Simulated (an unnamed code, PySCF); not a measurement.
# Timings for C5H7F3O: r²SCAN, PBE0 and more

C5H7F3O (SMILES FC1CC(OC(F)F)C1) has 16 atoms, and is taken here as neutral and with spin multiplicity 1.

Neighbour distances: C–F 1.34 to 1.37 Å, C–O 1.34 to 1.42 Å, C–C 1.53 to 1.54 Å, C–H 1.09 to 1.11 Å. Single points, computed with the unnamed code. Each run used 4 threads of an Arm Neoverse V1.
- r²SCAN-D4 (def2-SVP, 161 functions; no search from other starts): 2.2 s; energy −568.75984 hartree
- HF (STO-3G, 52 functions): 0.24 s; energy −559.06074 hartree

No cost ratio is given, since the runs differ in settings.

Neighbour distances: C–F 1.34 to 1.37 Å, C–O 1.34 to 1.42 Å, C–C 1.53 to 1.54 Å, C–H 1.09 to 1.11 Å. NMR calculation with field gradients and fields on a grid, run with PySCF 2.14.0 (with in-house routines). Settings: pcSseg-1 (188 functions); density fitting; PBE0. Result: mean C shielding 115.2 ppm, mean H shielding 27.96 ppm, HOMO–LUMO gap 9.54 eV.

The r²SCAN-D4/def2-SVP run was launched with `dft run input.yaml --threads 4 --pin off --max-ram 7830MiB --events-out events.jsonl --progress --plain --runs-dir runs`.

Times are wall-clock times, each measured once on a shared host, where other jobs can slow it. The unnamed code was a development build of December 2026, and later builds may differ in speed. Unless noted, its times include a search for a lower state from other starts. Results belong to these settings; their convergence is not shown here.
